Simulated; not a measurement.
# What PBE and r²SCAN cost for Rb3LuF6

The system is a crystal of composition Rb3LuF6. A relaxation of cell and atoms at the r²SCAN level (10 atoms, 4×4×4 k mesh) finished in 8.2 s, on 8 threads of an Arm Neoverse V2. Every run below took under ten seconds.

Starting cell: 10 atoms, space group Fm-3m, edges of 6.680 Å, angles of 60°, 21.08 Å³ per atom. Relaxations of cell and atoms, run with an electronic-structure code. Settings: a 4×4×4 k mesh; no spin polarisation.
- PBE (plane waves to 420 eV with PAW): 7.7 s on 8 threads of an Intel Xeon Platinum 8488C (Sapphire Rapids); relaxed volume 22.38 Å³/atom, gap 4.93 eV
- PBEsol (plane waves to 420 eV with PAW; also fields on a grid): 6.9 s on 8 threads of an Arm Neoverse V2; relaxed volume 21.18 Å³/atom, gap 4.79 eV
- r²SCAN (plane waves to 500 eV with PAW; also fields on a grid): 8.2 s on 8 threads of an Arm Neoverse V2; relaxed volume 21.29 Å³/atom, gap 5.36 eV

No ratio to PBE is drawn for r²SCAN, since the runs differ in hardware and settings.

The r²SCAN run was launched with `dft run input.yaml --threads 8 --pin off --max-ram 16384MiB --backend cpu --events-out ev --progress --plain --runs-dir out`.

Times are wall-clock times, each measured once on a host shared with other jobs, which makes it rough. The program was a development build of December 2026, and later builds may differ in speed. Gaps are read on the k mesh, which can miss the band edges. Results belong to these settings; their convergence is not shown here.
